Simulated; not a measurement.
# What PBE and CCSD(T) cost for C4H6BCl

C4H6BCl (SMILES C#CB(C)CCl) has 12 atoms, and is taken here as neutral and with spin multiplicity 1. A run at the CCSD(T)/def2-TZVPP level (281 basis functions) took 4.9 min, on 4 threads of an Arm Neoverse V1. Every run below took under ten minutes.

Neighbour distances: C–Cl 1.80 Å, C–C 1.21 Å, B–C 1.52 to 1.58 Å, C–H 1.07 to 1.10 Å. Single points, computed with an electronic-structure code. Each one ran with 4 threads of an Arm Neoverse V1.

| Method | Basis | Energy (hartree) | Correlation energy (hartree) | HOMO–LUMO gap (eV) | Dipole (D) | Wall time | Notes |
| --- | --- | --- | --- | --- | --- | --- | --- |
| PBE-D4 | def2-TZVPP (281 functions) | −640.68032 | – | 3.95 | 1.46 | 3.2 s | also forces |
| r²SCAN-D4 | def2-TZVPP (281 functions) | −640.97360 | – | 4.46 | 1.61 | 7.0 s | also forces |
| PBE0-D4 | def2-TZVPP (281 functions) | −640.74076 | – | 6.13 | – | 4.1 s |  |
| ωB97M-V | def2-TZVPP (281 functions) | −641.00855 | – | 10.39 | 1.63 | 16 s | also forces |
| ωB97X-V | def2-TZVPP (281 functions) | −640.99605 | – | 10.68 | – | 10 s |  |
| B2PLYP | def2-TZVPP (281 functions) | −640.81944 | – | – | – | 8.0 s | 10 frozen orbitals |
| MP2 | def2-QZVPP (535 functions) | −640.20243 | −0.99655 | – | – | 34 s | 10 frozen orbitals |
| CCSD(T) | def2-TZVPP (281 functions) | −640.21240 | −1.02690 | – | – | 4.9 min | 10 frozen orbitals |

At the same numerical settings on the same kind of machine, r²SCAN-D4/def2-TZVPP took about 2.2 times as long as PBE-D4/def2-TZVPP, and ωB97M-V/def2-TZVPP about 4.8 times. No ratio to PBE-D4/def2-TZVPP is drawn for the other higher levels, since the runs differ in settings.

The CCSD(T)/def2-TZVPP run was launched with `dft run in.yaml --threads 4 --pin off --events-out ev --progress --plain --max-ram 10444MiB`.

Times are wall-clock times, each measured once on a host shared with other jobs, which makes it rough. The times of the program are those of a development build of December 2026. Unless noted, its times include a search for a lower state from other starts. The results hold for the settings shown, and need not be converged.
